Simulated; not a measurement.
GeSiH6: results and run times by method

GeSiH6 has 8 atoms, and is taken here as neutral and with spin multiplicity 1. A run at the CCSDT(Q)/cc-pVDZ level (75 basis functions) took 46 s, on 1 thread of an Intel Xeon Platinum 8375C (Ice Lake). Every run below took under a minute.

Neighbour distances: Ge–H 1.53 to 1.66 Å, Si–H 1.53 Å. No bond of normal length joins GeH4 and SiH2, which come within 2.19 Å. The geometry need not be a minimum. Single points, computed with an electronic-structure code. Settings: cc-pVDZ (75 functions). Each one ran with 1 thread of an Intel Xeon Platinum 8375C (Ice Lake).

Method          Energy (hartree)  Correlation energy (hartree)  Wall time  Notes
PBE             −2369.47093       –                             4.8 s      unrestricted
revPBE          −2369.73611       –                             2.9 s      unrestricted
r²SCAN          −2369.90525       –                             12 s       unrestricted
HF              −2367.64835       –                             3.6 s      unrestricted
B3LYP           −2370.03097       –                             4.2 s      unrestricted
PBE0            −2369.56051       –                             6.0 s      unrestricted
ωB97M-V         −2369.78747       –                             14 s       unrestricted
B2PLYP          −2369.39206       –                             7.5 s      19 frozen orbitals; unrestricted
MP2             −2367.87500       −0.22855                      7.5 s      14 frozen orbitals; also forces
RPA@PBE         −2368.06344       −0.45317                      5.5 s      19 frozen orbitals; unrestricted
SC-NEVPT2(2,2)  −2367.85559       –                             6.5 s      frozen core
CCSD(T)         −2367.91661       −0.27017                      2.5 s      19 frozen orbitals
CCSDT(Q)        −2367.91818       −0.27173                      46 s       19 frozen orbitals

With matching settings and hardware, CCSD(T) took about 0.38 times as long as SC-NEVPT2(2,2), and CCSDT(Q) about 7.1 times. A ratio under one can come from fewer iterations or a quieter host. ⟨S²⟩ of the unrestricted determinant reaches 0.31, against 0.00 for a pure spin state. CCSDT(Q) lies 1.57 millihartree below CCSD(T).

The CCSDT(Q) run was launched with:
    dft run in.yaml --threads 1 --pin off --events-out ev --progress --plain --max-ram 2393MiB

Times are wall-clock times, each measured once on a shared host, where other jobs can slow it. The program was a development build of December 2026, and later builds may differ in speed. Unless noted, its times include a search for a lower state from other starts. The results hold for the settings shown, and need not be converged.
